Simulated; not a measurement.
# How long does r²SCAN take for C6H7O2?

C6H7O2 (SMILES COc1ccc[o+]c1) has 15 atoms, and is taken here with a charge of +1 and with spin multiplicity 1. A run at the r²SCAN-D4/def2-SVP level (147 basis functions) needed 2.2 s, on 4 threads of an Arm Neoverse V1. Every run below took under ten seconds.

Neighbour distances: C–O 1.30 to 1.42 Å, C–C 1.38 to 1.42 Å, C–H 1.08 to 1.09 Å. Single points, run with an electronic-structure code. Each one ran with 4 threads of an Arm Neoverse V1.

| Method | Basis | Energy (hartree) | Wall time | Notes |
| --- | --- | --- | --- | --- |
| r²SCAN-D4 | def2-SVP (147 functions) | −382.50426 | 2.2 s | no search from other starts |
| HF | STO-3G (47 functions) | −375.97577 | 0.20 s |  |

No ratio is drawn from the two times, since the runs differ in settings.

The r²SCAN-D4/def2-SVP run was launched with `dft run input.yaml --threads 4 --pin off --max-ram 7830MiB --events-out events.jsonl --progress --plain --runs-dir runs`.

Each time is the wall time of a single run on a shared host, where other jobs can slow it. The times of the program are those of a development build of December 2026. Unless noted, its times include a search for a lower state from other starts. The results hold for the settings shown, and need not be converged.
